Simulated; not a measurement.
What PBE and PBE0 cost for PtI2

PtI2 (SMILES [I][Pt-][I]) has 3 atoms, and is taken here with a charge of −1 and with spin multiplicity 2. A run at the PBE0-D4/def2-SVPD level (105 basis functions) finished in 6.8 s, on 4 threads of an Arm Neoverse V1. Every run below took under five minutes.

Neighbour distances: Pt–I 2.53 Å. Single points, computed with an electronic-structure code. Settings: unrestricted; core potential. Each one ran with 4 threads of an Arm Neoverse V1.

Method     Basis                      Energy (hartree)  Wall time  Notes
LDA        def2-TZVPPD                −713.96665        11 s
PBE-D4     def2-TZVPPD                −714.98207        24 s
r²SCAN-D4  def2-TZVPPD                −715.24130        56 s
B3LYP-D4   def2-TZVPPD                −715.19433        17 s
PBE0-D4    def2-SVPD (105 functions)  −714.94723        6.8 s
ωB97M-V    def2-TZVPPD                −714.82414        1.9 min
B2PLYP     def2-TZVPPD                −714.47821        26 s       8 frozen orbitals

No ratio to PBE-D4/def2-TZVPPD is drawn for the higher levels, because of different settings or searches for a lower state.

The PBE0-D4/def2-SVPD run was launched with:
    dft run input.yaml --threads 4 --pin off --max-ram 10240MiB --backend cpu --events-out ev --progress --plain --runs-dir out

Each time is the wall time of a single run on a shared host, where other jobs can slow it. The times of the program are those of a development build of December 2026. Unless noted, its times include a search for a lower state from other starts. Results belong to these settings; their convergence is not shown here.
